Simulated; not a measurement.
# C5H9FSSi: results and run times by method

C5H9FSSi (SMILES FC1C=CCC1S[SiH3]) has 17 atoms, and is taken here as neutral and with spin multiplicity 1. A run at the r²SCAN-D4/def2-SVP level (165 basis functions) took 2.9 s, on 4 threads of an Arm Neoverse V1. Every run below took under ten seconds.

Neighbour distances include: Si–S 2.15 Å, C–S 1.84 Å, C–F 1.38 Å, C–C 1.32 to 1.54 Å. Single points, run with an electronic-structure code. Each run used 4 threads of an Arm Neoverse V1.
- r²SCAN-D4 (def2-SVP, 165 functions; no search from other starts): 2.9 s; energy −982.81463 hartree
- HF (STO-3G, 57 functions): 0.28 s; energy −969.08754 hartree

No cost ratio is given, since the runs differ in settings.

The r²SCAN-D4/def2-SVP run was launched with `dft run input.yaml --threads 4 --pin off --max-ram 7830MiB --events-out events.jsonl --progress --plain --runs-dir runs`.

Times are wall-clock times, each measured once on a shared host, where other jobs can slow it. The program was a development build of December 2026, and later builds may differ in speed. Unless noted, its times include a search for a lower state from other starts. The results hold for the settings shown, and need not be converged.
